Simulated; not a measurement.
# The cost of calculations on C2H8BMgS

C2H8BMgS has 13 atoms, and is taken here with a charge of +1 and with spin multiplicity 1. A run at the r²SCAN-D4/def2-SVP level (118 basis functions) took 2.3 s, on 2 threads of an Arm Neoverse V2. Every run below took under ten seconds.

Neighbour distances include: Mg–S 2.51 Å, B–S 1.80 Å, Mg–C 2.66 Å, Mg–B 2.32 Å. Single points, run with an electronic-structure code. Each run used 2 threads of an Arm Neoverse V2.
- r²SCAN-D4 (def2-SVP, 118 functions; no search from other starts): 2.3 s; energy −703.53177 hartree
- HF (STO-3G, 41 functions): 0.16 s; energy −694.05284 hartree

No cost ratio is given, since the runs differ in settings.

The r²SCAN-D4/def2-SVP run was launched with `dft run input.yaml --threads 2 --pin off --max-ram 4350MiB --events-out events.jsonl --progress --plain --runs-dir runs`.

Each time is the wall time of a single run on a shared host, where other jobs can slow it. The program was a development build of December 2026, and later builds may differ in speed. Unless noted, its times include a search for a lower state from other starts. Results belong to these settings; their convergence is not shown here.
